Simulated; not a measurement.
The cost of calculations on MoBi

The system is a crystal of composition MoBi. A run at the HSE06 level (4 atoms, 6×6×4 k mesh) finished in 68 s, on 2 threads of an Arm Neoverse V2. Every run below took under five minutes.

Cell: 4 atoms, space group P6_3/mmc, edges of 4.601, 4.601 and 5.140 Å, angles of 90°, 90° and 120°, 23.55 Å³ per atom. Single points with forces, stress, populations and fields on a grid, run with an electronic-structure code. Settings: no spin polarisation. Each one ran with 2 threads of an Arm Neoverse V2.

Method  Basis        k mesh   Gap (eV)  Pressure (GPa)  Wall time  Notes
PBE     PAW, 420 eV  10×10×6  none      0.0             42 s       also bands on a path, DOS and Bader charges
r²SCAN  PAW, 500 eV  10×10×6  none      −1.9            16 s
HSE06   PAW, 420 eV  6×6×4    none      −4.6            68 s

No ratio to PBE is drawn for r²SCAN or HSE06, since the runs differ in settings.

The HSE06 run was launched with:
    dft run input.yaml --threads 2 --pin off --max-ram 2662MiB --backend cpu --events-out ev --progress --plain --runs-dir out

Each time is the wall time of a single run on a shared host, where other jobs can slow it. The program was a development build of December 2026, and later builds may differ in speed. The results hold for the settings shown, and need not be converged.
